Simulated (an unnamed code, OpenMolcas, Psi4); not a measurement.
# The cost of calculations on C2BeN2

C2BeN2 has 5 atoms, and is taken here as neutral and with spin multiplicity 1. A run at the CCSD(T)/def2-TZVPP level (143 basis functions) finished in 9.0 s in the unnamed code, on 4 threads of an Arm Neoverse V1, building on an earlier run.

Neighbour distances: C–N 1.15 Å, Be–C 1.64 Å. Single points, run with the unnamed code. Settings: no search from other starts; started from an earlier run. Each run used 4 threads of an Arm Neoverse V1.

| Method | Basis | Energy (hartree) | Correlation energy (hartree) | HOMO–LUMO gap (eV) | Wall time | Notes |
| --- | --- | --- | --- | --- | --- | --- |
| BLYP-D4 | def2-TZVP (143 functions) | −200.50045 | – | 5.35 | 0.80 s |  |
| PBE-D4 | def2-TZVP (143 functions) | −200.27539 | – | 5.32 | 0.65 s |  |
| r²SCAN-D4 | def2-TZVP (143 functions) | −200.40985 | – | 6.01 | 1.3 s |  |
| HF | def2-TZVP (143 functions) | −199.36652 | – | 13.77 | 0.40 s |  |
| LC-ωPBE | def2-TZVP (143 functions) | −200.35503 | – | 12.77 | 0.80 s |  |
| ωB97M-V | def2-TZVP (143 functions) | −200.47965 | – | 11.91 | 2.5 s |  |
| ωB97X-V | def2-TZVP (143 functions) | −200.46418 | – | 12.21 | 2.3 s |  |
| PBE-QIDH | def2-TZVP (143 functions) | −200.24913 | – | – | 1.1 s | 4 frozen orbitals |
| MP2 | def2-TZVP (143 functions) | −200.08888 | −0.72236 | – | 0.55 s | 4 frozen orbitals |
| RPA@PBE | def2-TZVP (143 functions) | −200.44882 | −1.12037 | – | 1.2 s | 4 frozen orbitals |
| CCSD(T) | def2-TZVPP (143 functions) | −200.13289 | −0.76637 | – | 9.0 s | 4 frozen orbitals |

No ratio to PBE-D4/def2-TZVP is drawn for the higher levels, because of different settings or a start from an earlier run.

Another geometry was used too. Neighbour distances: C–N 1.15 Å, Be–C 1.68 Å. Single points, run with Psi4 1.11.

| Method | Basis | Energy (hartree) | Correlation energy (hartree) | HOMO–LUMO gap (eV) | Dipole (D) | Hardware | Notes |
| --- | --- | --- | --- | --- | --- | --- | --- |
| PBE | def2-SVP (65 functions) | −200.04165 | – | 5.18 | 0.11 | 1 thread, AMD EPYC 7R43 (Zen 3) | also forces |
| TPSS0 | 3ZaPa-NR (195 functions) | −200.54169 | – | 6.55 | 0.12 | 1 thread, AMD EPYC 7B13 (Zen 3) | density fitting |
| MP2 | pcseg-2 (135 functions) | −200.04170 | −0.68617 | – | – | 1 thread, AMD EPYC 7B13 (Zen 3) | 4 frozen orbitals |
| MP3 | cc-pVDZ (70 functions) | −199.88964 | −0.57476 | – | – | 1 thread, AMD EPYC 7R43 (Zen 3) | 5 frozen orbitals; fitted SCF |

No ratio to PBE/def2-SVP is drawn for TPSS0/3ZaPa-NR, MP2/pcseg-2 or MP3/cc-pVDZ, since the runs differ in hardware or settings.

The geometry is the same as just above. Single points, run with OpenMolcas 26.06. Each run used 1 thread of an Arm Neoverse N1.

| Method | Basis | Energy (hartree) | Correlation energy (hartree) | HOMO–LUMO gap (eV) | Dipole (D) | Notes |
| --- | --- | --- | --- | --- | --- | --- |
| PBE | def2-SVP (65 functions) | −200.04165 | – | 5.18 | 0.11 | also forces |
| HF | def2-SVP (65 functions) | −199.13047 | – | 13.80 | 0.13 | also forces |
| PBE0 | def2-SVP (65 functions) | −200.04332 | – | 7.65 | 0.12 | also forces |
| MP2 | pcseg-2 (135 functions) | −200.04170 | −0.68617 | – | – | 4 frozen orbitals |
| CCSD | pc-1 (65 functions) | −199.82546 | −0.58663 | – | – | 4 frozen orbitals; RICD fitting |

At the same numerical settings on the same kind of machine, PBE0/def2-SVP took about as long as PBE/def2-SVP. No ratio to PBE/def2-SVP is drawn for MP2/pcseg-2 or CCSD/pc-1, since the runs differ in settings.

The CCSD(T)/def2-TZVPP run was launched with `dft run in.yaml --threads 4 --pin off --events-out ev --progress --plain --max-ram 3916MiB`.

Times are wall-clock times, each measured once on a host shared with other jobs, which makes it rough. The times of the unnamed code are those of a development build of December 2026. Results belong to these settings; their convergence is not shown here.
